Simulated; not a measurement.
# How long does CCSD(T) take for CH3BMgS?

CH3BMgS has 7 atoms, and is taken here as neutral and with spin multiplicity 1. A run at the CCSD(T)/def2-TZVPP level (178 basis functions) needed 32 s, on 2 threads of an Intel Xeon 6975P-C (Granite Rapids). Every run below took under a minute.

Neighbour distances include: Mg–S 2.48 Å, C–S 2.03 Å, B–S 1.82 Å, Mg–C 2.11 Å. Single points, run with an electronic-structure code. Settings: def2-TZVPP (178 functions). Each run used 2 threads of an Intel Xeon 6975P-C (Granite Rapids).

| Method | Energy (hartree) | Correlation energy (hartree) | HOMO–LUMO gap (eV) | Wall time | Notes |
| --- | --- | --- | --- | --- | --- |
| PBE-D4 | −662.65338 | – | – | 2.2 s |  |
| r²SCAN-D4 | −662.94758 | – | – | 2.9 s |  |
| B3LYP-D4 | −663.09319 | – | – | 2.6 s |  |
| PBE0-D4 | −662.71311 | – | 5.48 | 2.2 s |  |
| ωB97M-V | −662.97383 | – | – | 6.0 s |  |
| CCSD(T) | −662.14798 | −0.70509 | – | 32 s | 8 frozen orbitals |

On like hardware and at like settings, r²SCAN-D4 took about 1.3 times as long as PBE-D4, ωB97M-V about 2.8 times and CCSD(T) about 15 times.

The CCSD(T) run was launched with `dft run in.yaml --threads 2 --pin off --events-out ev --progress --plain --max-ram 4352MiB`.

Each time is the wall time of a single run on a shared host, where other jobs can slow it. The program was a development build of December 2026, and later builds may differ in speed. Unless noted, its times include a search for a lower state from other starts. The results hold for the settings shown, and need not be converged.
